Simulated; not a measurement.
CdSi63C64 at 3 levels of theory: results, times and hardware

The system is a supercell of composition CdSi63C64 with a charge of +2 per cell. A run at the HSE06 level (128 atoms, 1×1×1 shifted k mesh) finished in 28 s, on one NVIDIA H100 GPU and 4 threads of an AMD EPYC 7R13 (Zen 3), building on an earlier run. Every run below took under a minute.

Cell: 128 atoms, edges of 12.388 Å, angles of 60°, 10.50 Å³ per atom. Single points with forces, run with an electronic-structure code. Settings: no spin polarisation. Each one ran with one NVIDIA H100 GPU and 4 threads of an AMD EPYC 7R13 (Zen 3).

Method  Basis                         k mesh         Gap (eV)  Largest force (eV/Å)  Wall time  Notes
PBE     PAW (an earlier set), 420 eV  2×2×2 shifted  0.16      0.765                 15 s       started from an earlier run; also populations and analysis of states
r²SCAN  PAW (an earlier set), 500 eV  2×2×2 shifted  0.17      0.807                 8.8 s
HSE06   PAW (an earlier set), 420 eV  1×1×1 shifted  –         0.444                 28 s       started from an earlier run; also populations and analysis of states

No ratio to PBE is drawn for r²SCAN or HSE06, since the runs differ in settings. At one k point in this cell, the results of HSE06 may be off.

Times are wall-clock times, each measured once on a shared host, where other jobs can slow it. Other jobs may have used the GPU too. The times of the program are those of a development build of December 2026. Gaps lie between the cell's highest filled and lowest empty level on the k mesh. The results hold for the settings shown, and need not be converged.
